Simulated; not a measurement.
# C5H12B2: results and run times by method

C5H12B2 (SMILES BCBC(=C)CC) has 19 atoms, and is taken here as neutral and with spin multiplicity 1. A run at the r²SCAN-D4/def2-SVP level (158 basis functions) needed 2.4 s, on 4 threads of an Arm Neoverse V1.

Neighbour distances: C–C 1.34 to 1.53 Å, B–C 1.56 to 1.58 Å, C–H 1.08 to 1.09 Å, B–H 1.17 Å. Single points, computed with an electronic-structure code. Each run used 4 threads of an Arm Neoverse V1.
- r²SCAN-D4 (def2-SVP, 158 functions; no search from other starts): 2.4 s; energy −247.05942 hartree
- HF (STO-3G, 47 functions): 0.20 s; energy −242.72739 hartree

No ratio is drawn from the two times, since the runs differ in settings.

The r²SCAN-D4/def2-SVP run was launched with `dft run input.yaml --threads 4 --pin off --max-ram 7830MiB --events-out events.jsonl --progress --plain --runs-dir runs`.

Times are wall-clock times, each measured once on a host shared with other jobs, which makes it rough. The times of the program are those of a development build of December 2026. Unless noted, its times include a search for a lower state from other starts. Results belong to these settings; their convergence is not shown here.
